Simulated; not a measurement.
What PBE and CCSD(T) cost for C4N2NiO2

C4N2NiO2 has 9 atoms, and is taken here as neutral and with spin multiplicity 3, which need not be its ground state. A run at the CCSD(T)/def2-SVP level (143 basis functions) took 7.5 min, on 4 threads of an Arm Neoverse N1, building on an earlier run.

Neighbour distances: Ni–C 1.94 to 2.01 Å, C–O 1.12 Å, C–N 1.16 Å. Single points, computed with an electronic-structure code. Settings: unrestricted; no search from other starts. Each one ran with 4 threads of an Arm Neoverse N1.

Method     Basis                      Energy (hartree)  Correlation energy (hartree)  Wall time  Notes
PBE-D4     def2-TZVP (293 functions)  −1920.16094       –                             12 s       started from an earlier run
revPBE-D4  def2-TZVP (293 functions)  −1920.67003       –                             12 s       started from an earlier run
B97M-V     def2-TZVP (293 functions)  −1920.47212       –                             37 s       started from an earlier run
r²SCAN-D4  def2-TZVP (293 functions)  −1920.62309       –                             26 s       started from an earlier run
HF         6-31G (99 functions)       −1916.53060       –                             3.9 s
B3LYP-D4   6-31G (99 functions)       −1920.33327       –                             13 s
LC-ωPBE    def2-TZVP (293 functions)  −1920.32945       –                             36 s       started from an earlier run
PBE0-D4    def2-TZVP (293 functions)  −1920.12758       –                             37 s       started from an earlier run
PBE-QIDH   def2-TZVP (293 functions)  −1919.87108       –                             51 s       13 frozen orbitals; started from an earlier run
MP2        def2-TZVP (293 functions)  −1919.09522       −1.95962                      36 s       13 frozen orbitals; started from an earlier run
CCSD(T)    def2-SVP (143 functions)   −1917.99547       −1.56084                      7.5 min    13 frozen orbitals; started from an earlier run

At the same numerical settings on the same kind of machine, B3LYP-D4/6-31G took about 3.2 times as long as HF/6-31G. No ratio to HF/6-31G is drawn for the other higher levels, since the runs differ in settings.

The CCSD(T)/def2-SVP run was launched with:
    dft run in.yaml --threads 4 --pin off --events-out ev --progress --plain --max-ram 8704MiB

Each time is the wall time of a single run on a host shared with other jobs, which makes it rough. The times of the program are those of a development build of December 2026. The results hold for the settings shown, and need not be converged.
